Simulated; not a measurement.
How long does PBE0 take for SiBr2F2?

SiBr2F2 (SMILES F[Si](F)(Br)Br) has 5 atoms, and is taken here as neutral and with spin multiplicity 3, which need not be its ground state. A run at the PBE0/def2-TZVPD level (237 basis functions) needed 75 s, on 2 threads of an Arm Neoverse V1.

Neighbour distances: Si–Br 2.18 Å, Si–F 1.60 Å. Single point, run with an electronic-structure code. Settings: def2-TZVPD (237 functions); unrestricted. PBE0 took 75 s on 2 threads of an Arm Neoverse V1. Result: energy −5636.69237 hartree.

Another geometry was used too. Neighbour distances: Si–Br 2.17 Å, Si–F 1.57 Å. Single point with forces, run with an electronic-structure code. Settings: aug-cc-pVTZ (260 functions); unrestricted. revPBE-D3(BJ) took 29 s on 4 threads of an Arm Neoverse V1. Result: energy −5637.11869 hartree, dipole 0.82 D.

The PBE0/def2-TZVPD run was launched with:
    dft run input.yaml --threads 2 --pin off --max-ram 5220MiB --events-out events.jsonl --progress --plain --runs-dir runs

Times are wall-clock times, each measured once on a shared host, where other jobs can slow it. The program was a development build of December 2026, and later builds may differ in speed. Unless noted, its times include a search for a lower state from other starts. The results hold for the settings shown, and need not be converged.
